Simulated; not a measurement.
Timings for CH5F2Si: PBE, CCSD(T) and more

CH5F2Si has 9 atoms, and is taken here as neutral and with spin multiplicity 2. A run at the CCSD(T)/def2-TZVPP level (205 basis functions) took 31 s, on 8 threads of an Intel Xeon 6975P-C (Granite Rapids).

Neighbour distances: C–F 1.35 Å, Si–H 1.48 to 1.49 Å, C–H 1.09 Å. No bond of normal length joins CH2F2 and SiH3, which come within 3.18 Å. Single points, computed with an electronic-structure code. Settings: unrestricted. Each one ran with 8 threads of an Intel Xeon 6975P-C (Granite Rapids).

Method     Basis                       Energy (hartree)  Correlation energy (hartree)  Wall time  Notes
LDA        def2-TZVPP (205 functions)  −527.48939        –                             0.50 s
PBE-D4     def2-TZVPP (205 functions)  −529.93393        –                             0.65 s
B97M-V     def2-TZVPP (205 functions)  −530.17820        –                             2.0 s
r²SCAN-D4  def2-TZVPP (205 functions)  −530.19591        –                             1.1 s
HF         STO-3G (29 functions)       −521.89488        –                             0.10 s
B3LYP-D4   def2-TZVPP (205 functions)  −530.36595        –                             0.90 s
PBE0-D4    def2-TZVPP (205 functions)  −529.96870        –                             0.95 s
ωB97M-V    def2-TZVPP (205 functions)  −530.22225        –                             1.9 s
B2PLYP     def2-TZVPP (205 functions)  −530.06215        –                             1.4 s      8 frozen orbitals
MP2        def2-QZVPP (391 functions)  −529.52122        −0.85622                      4.1 s      8 frozen orbitals
RPA@PBE    def2-TZVPP (205 functions)  −529.88620        −1.29561                      1.3 s      8 frozen orbitals
CCSD(T)    def2-TZVPP (205 functions)  −529.49553        −0.85020                      31 s       8 frozen orbitals

No ratio to PBE-D4/def2-TZVPP is drawn for the higher levels, because of different settings or searches for a lower state.

The CCSD(T)/def2-TZVPP run was launched with:
    dft run in.yaml --threads 8 --pin off --events-out ev --progress --plain --max-ram 19148MiB

Times are wall-clock times, each measured once on a shared host, where other jobs can slow it. The times of the program are those of a development build of December 2026. Unless noted, its times include a search for a lower state from other starts. The results hold for the settings shown, and need not be converged.
